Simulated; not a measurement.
# The cost of calculations on In9Ga7P16

The system is a periodic cell of composition In9Ga7P16. A run at the HSE06+SOC level (128 atoms, 1×1×1 k mesh) took 25 min, on one NVIDIA GB200 GPU and 8 threads of an Arm Neoverse V2.

Cell: 128 atoms, space group P1, edges of 16.092 Å, angles of 60°, 23.02 Å³ per atom. Single point with forces, populations and analysis of states, run with an electronic-structure code. Settings: plane waves to 420 eV with PAW; a 1×1×1 k mesh; noncollinear spin. HSE06+SOC took 25 min on one NVIDIA GB200 GPU and 8 threads of an Arm Neoverse V2. Result: gap 1.68 eV, largest force 0.127 eV/Å.

Starting cell: 128 atoms, space group P1, edges of 16.079 Å, angles of 60°, 22.96 Å³ per atom. Relaxation of the atoms and part of the cell, run with an electronic-structure code. Further output: populations. Settings: plane waves to 420 eV with PAW; a 1×1×1 shifted k mesh; no spin polarisation. PBEsol took 8.6 s on one NVIDIA GB200 GPU and 8 threads of an Arm Neoverse V2. Result: relaxed volume 23.02 Å³/atom, gap 1.49 eV.

The HSE06+SOC run was launched with `dft run in.yaml --threads 8 --pin off --max-ram 118750MiB --runs-dir r --events-out ev --progress --plain --backend cuda --devices 0, --max-vram 170GiB`.

Times are wall-clock times, each measured once on a host shared with other jobs, which makes it rough. Other jobs may have used the GPU too. The program was a development build of December 2026, and later builds may differ in speed. With spin, its times can include a search for a lower state. Gaps are read on the k mesh, which can miss the band edges. Results belong to these settings; their convergence is not shown here.
